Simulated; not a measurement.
# What PBE and r²SCAN cost for Sn5Ge2Se

The system is a crystal of composition Sn5Ge2Se. A run at the r²SCAN level (16 atoms, 6×6×6 k mesh) finished in 2.0 min, on 1 thread of an Intel Xeon 6975P-C (Granite Rapids).

Cell: 16 atoms, space group I4/mcm, edges of 8.344 Å, angles of 121.1°, 121.1° and 88.2°, 25.24 Å³ per atom. Single points with forces and stress, computed with an electronic-structure code. Settings: a 6×6×6 k mesh; no spin polarisation. Hardware for each run: 1 thread of an Intel Xeon 6975P-C (Granite Rapids).

| Method | Basis | Gap (eV) | Pressure (GPa) | Largest force (eV/Å) | Wall time | Notes |
| --- | --- | --- | --- | --- | --- | --- |
| PBE | PAW, 420 eV | none | 0.0 | 0.002 | 5.7 min | also DOS, populations and fields on a grid |
| r²SCAN | PAW, 500 eV | none | −1.3 | 0.144 | 2.0 min |  |

No cost ratio is given, since the runs differ in settings.

The r²SCAN run was launched with `dft run input.yaml --threads 1 --pin off --max-ram 2560MiB --backend cpu --events-out ev --progress --plain --runs-dir out`.

Times are wall-clock times, each measured once on a shared host, where other jobs can slow it. The times of the program are those of a development build of December 2026. The results hold for the settings shown, and need not be converged.
